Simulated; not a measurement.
# How long does CCSD(T) take for C3H3FO?

C3H3FO (SMILES C#COCF) has 8 atoms, and is taken here as neutral and with spin multiplicity 1. A run at the CCSD(T)/def2-TZVPP level (197 basis functions) finished in 1.7 min, on 2 threads of an Arm Neoverse V2. Every run below took under five minutes.

Neighbour distances: C–F 1.34 Å, C–O 1.30 to 1.42 Å, C–C 1.20 Å, C–H 1.06 to 1.09 Å. Single points, run with an electronic-structure code. Each one ran with 2 threads of an Arm Neoverse V2.

| Method | Basis | Energy (hartree) | Correlation energy (hartree) | HOMO–LUMO gap (eV) | Dipole (D) | Wall time | Notes |
| --- | --- | --- | --- | --- | --- | --- | --- |
| LDA | def2-TZVPP (197 functions) | −288.96509 | – | 6.16 | – | 1.2 s |  |
| BLYP-D4 | def2-TZVPP (197 functions) | −291.15562 | – | 6.21 | – | 2.0 s |  |
| B97M-V | def2-TZVPP (197 functions) | −291.14455 | – | 6.95 | – | 9.5 s |  |
| r²SCAN-D4 | def2-TZVPP (197 functions) | −291.05554 | – | 6.84 | 1.79 | 4.8 s | also forces |
| CAM-B3LYP-D4 | def2-TZVPP (197 functions) | −291.09980 | – | 10.88 | – | 3.2 s |  |
| HSE06-D4 | def2-TZVPP (197 functions) | −290.87593 | – | 7.85 | – | 3.3 s |  |
| PBE0-D4 | def2-TZVPP (197 functions) | −290.88989 | – | 8.64 | – | 2.8 s |  |
| PBE-QIDH | def2-TZVPP (197 functions) | −290.84247 | – | – | – | 5.5 s | 5 frozen orbitals |
| MP2 | def2-QZVPP (375 functions) | −290.70169 | −1.01733 | – | – | 21 s | 5 frozen orbitals |
| RPA@PBE | def2-TZVPP (197 functions) | −291.07914 | −1.46273 | – | – | 6.0 s | 5 frozen orbitals |
| CCSD(T) | def2-TZVPP (197 functions) | −290.67166 | −0.99999 | – | – | 1.7 min | 5 frozen orbitals |

With matching settings and hardware, PBE-QIDH/def2-TZVPP took about 4.4 times as long as LDA/def2-TZVPP, RPA@PBE/def2-TZVPP about 4.8 times and CCSD(T)/def2-TZVPP about 80 times. No ratio to LDA/def2-TZVPP is drawn for r²SCAN-D4/def2-TZVPP or MP2/def2-QZVPP, since the runs differ in settings.

The CCSD(T)/def2-TZVPP run was launched with `dft run in.yaml --threads 2 --pin off --events-out ev --progress --plain --max-ram 4352MiB`.

Times are wall-clock times, each measured once on a host shared with other jobs, which makes it rough. The times of the program are those of a development build of December 2026. Unless noted, its times include a search for a lower state from other starts. The results hold for the settings shown, and need not be converged.
